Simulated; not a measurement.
# Mg3Sb2: results and run times by method

The system is a crystal of composition Mg3Sb2. A relaxation of cell and atoms at the r²SCAN+rVV10 level (10 atoms, 6×6×6 k mesh) finished in 2.0 min, on 4 threads of an Arm Neoverse V1.

Starting cell: 10 atoms, space group P6_3/m, edges of 7.023, 7.023 and 6.021 Å, angles of 90°, 90° and 120°, 25.72 Å³ per atom. Relaxation of cell and atoms, computed with an electronic-structure code. Further output: fields on a grid. Settings: plane waves to 500 eV with PAW; a 6×6×6 k mesh; no spin polarisation. r²SCAN+rVV10 took 2.0 min on 4 threads of an Arm Neoverse V1. Result: relaxed volume 25.77 Å³/atom, no gap.

Starting cell: 10 atoms, space group P6_3/m, edges of 7.870, 7.870 and 4.891 Å, angles of 90°, 90° and 120°, 26.24 Å³ per atom. Relaxation of cell and atoms, computed with an electronic-structure code. Settings: plane waves to 420 eV with PAW; a 6×6×4 k mesh; no spin polarisation. PBEsol took 80 s on 4 threads of an Arm Neoverse V1. Result: relaxed volume 25.72 Å³/atom, no gap.

The r²SCAN+rVV10 run was launched with `dft run input.yaml --threads 4 --pin off --max-ram 4608MiB --backend cpu --events-out ev --progress --plain --runs-dir out`.

Times are wall-clock times, each measured once on a host shared with other jobs, which makes it rough. The program was a development build of December 2026, and later builds may differ in speed. The results hold for the settings shown, and need not be converged.
